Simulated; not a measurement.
# Timings for C2H6S: PBE, CCSD(T) and more

C2H6S has 9 atoms, and is taken here with a charge of +1 and with spin multiplicity 2. A run at the CCSD(T)/def2-TZVPP level (188 basis functions) took 55 s, on 4 threads of an Intel Xeon Platinum 8259CL (Cascade Lake). Every run below took under a minute.

Neighbour distances: C–S 1.81 Å, C–C 1.51 Å, S–H 1.34 Å, C–H 1.09 Å. Single points, run with an electronic-structure code. Settings: unrestricted. Each one ran with 4 threads of an Intel Xeon Platinum 8259CL (Cascade Lake).

| Method | Basis | Energy (hartree) | Correlation energy (hartree) | Wall time | Notes |
| --- | --- | --- | --- | --- | --- |
| PBE-D4 | def2-TZVPP (188 functions) | −477.43848 | – | 2.5 s |  |
| r²SCAN-D4 | def2-TZVPP (188 functions) | −477.64365 | – | 3.2 s |  |
| B3LYP-D4 | def2-TZVPP (188 functions) | −477.75144 | – | 2.6 s |  |
| PBE0-D4 | def2-TZVPP (188 functions) | −477.48529 | – | 2.8 s |  |
| ωB97M-V | def2-TZVPP (188 functions) | −477.63961 | – | 6.0 s |  |
| B2PLYP | def2-TZVPP (188 functions) | −477.51252 | – | 4.0 s | 7 frozen orbitals |
| MP2 | def2-QZVPP (364 functions) | −477.04829 | −0.52991 | 13 s | 7 frozen orbitals |
| CCSD(T) | def2-TZVPP (188 functions) | −477.06780 | −0.56473 | 55 s | 7 frozen orbitals |

No ratio to PBE-D4/def2-TZVPP is drawn for the higher levels, because of different settings or searches for a lower state.

The CCSD(T)/def2-TZVPP run was launched with `dft run in.yaml --threads 4 --pin off --events-out ev --progress --plain --max-ram 10444MiB`.

Each time is the wall time of a single run on a host shared with other jobs, which makes it rough. The program was a development build of December 2026, and later builds may differ in speed. Unless noted, its times include a search for a lower state from other starts. The results hold for the settings shown, and need not be converged.
